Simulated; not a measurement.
# C4H9BGeSi at 2 levels of theory: results, times and hardware

C4H9BGeSi (SMILES B[SiH]1C=C[C]([GeH3])=C1) has 16 atoms, and is taken here as neutral and with spin multiplicity 1. A run at the r²SCAN-D4/def2-SVP level (165 basis functions) finished in 8.1 s, on 2 threads of an Intel Xeon at 2.5 GHz (Skylake/Cascade Lake). Every run below took under ten seconds.

Neighbour distances include: Ge–C 1.95 Å, Si–C 1.90 Å, B–Si 1.95 Å, C–C 1.34 to 1.46 Å. Single points, run with an electronic-structure code. Each run used 2 threads of an Intel Xeon at 2.5 GHz (Skylake/Cascade Lake).
- r²SCAN-D4 (def2-SVP, 165 functions; no search from other starts): 8.1 s; energy −2548.45899 hartree, HOMO–LUMO gap 2.66 eV
- HF (STO-3G, 61 functions): 1.6 s; energy −2516.54146 hartree

No cost ratio is given, since the runs differ in settings.

The r²SCAN-D4/def2-SVP run was launched with `dft run input.yaml --threads 2 --pin off --max-ram 5220MiB --events-out events.jsonl --progress --plain --runs-dir runs`.

Times are wall-clock times, each measured once on a shared host, where other jobs can slow it. The times of the program are those of a development build of December 2026. Unless noted, its times include a search for a lower state from other starts. The results hold for the settings shown, and need not be converged.
